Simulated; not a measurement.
# The cost of calculations on CH3BClIn

CH3BClIn has 7 atoms, and is taken here as neutral and with spin multiplicity 1. A run at the r²SCAN-D4/def2-SVP level (87 basis functions) took 3.3 s, on 1 thread of an Arm Neoverse V1.

Neighbour distances include: In–Cl 2.66 Å, In–B 2.49 Å, B–Cl 1.81 Å, B–C 1.58 Å. Single points, run with an electronic-structure code. Each one ran with 1 thread of an Arm Neoverse V1.

| Method | Basis | Energy (hartree) | Wall time | Notes |
| --- | --- | --- | --- | --- |
| r²SCAN-D4 | def2-SVP (87 functions) | −714.90857 | 3.3 s | no search from other starts; core potential |
| HF | STO-3G (49 functions) | −6200.94281 | 0.79 s |  |

No ratio is drawn from the two times, since the runs differ in settings.

The r²SCAN-D4/def2-SVP run was launched with `dft run input.yaml --threads 1 --pin off --max-ram 2610MiB --events-out events.jsonl --progress --plain --runs-dir runs`.

Each time is the wall time of a single run on a shared host, where other jobs can slow it. The times of the program are those of a development build of December 2026. Unless noted, its times include a search for a lower state from other starts. Results belong to these settings; their convergence is not shown here.
